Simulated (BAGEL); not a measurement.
# The cost of calculations on C3H3FO

C3H3FO has 8 atoms, and is taken here with a charge of +2 and with spin multiplicity 1. A run at the B3LYP/def2-SVP level (85 basis functions) took 16 s in BAGEL, on 1 thread of an Intel Xeon Platinum 8259CL (Cascade Lake). Every run below took under a minute.

Neighbour distances: C–F 1.29 Å, C–O 1.18 Å, C–C 1.34 to 1.46 Å, C–H 1.08 to 1.13 Å. Single points, run with BAGEL 1.2.2. Settings: def2-SVP (85 functions); density fitting with qzvpp-jkfit. Each one ran with 1 thread of an Intel Xeon Platinum 8259CL (Cascade Lake).

| Method | Energy (hartree) | HOMO–LUMO gap (eV) | Wall time |
| --- | --- | --- | --- |
| HF | −288.30892 | 6.98 | 2.8 s |
| B3LYP | −289.87885 | 1.32 | 16 s |
| PBE0 | −289.56003 | 1.67 | 14 s |

No ratio to HF is drawn for B3LYP or PBE0, because of a very short run.

The B3LYP run was launched with `BAGEL_NUM_THREADS=1 BAGEL calc.json > calc.out`.

Each time is the wall time of a single run on a shared host, where other jobs can slow it. Results belong to these settings; their convergence is not shown here.
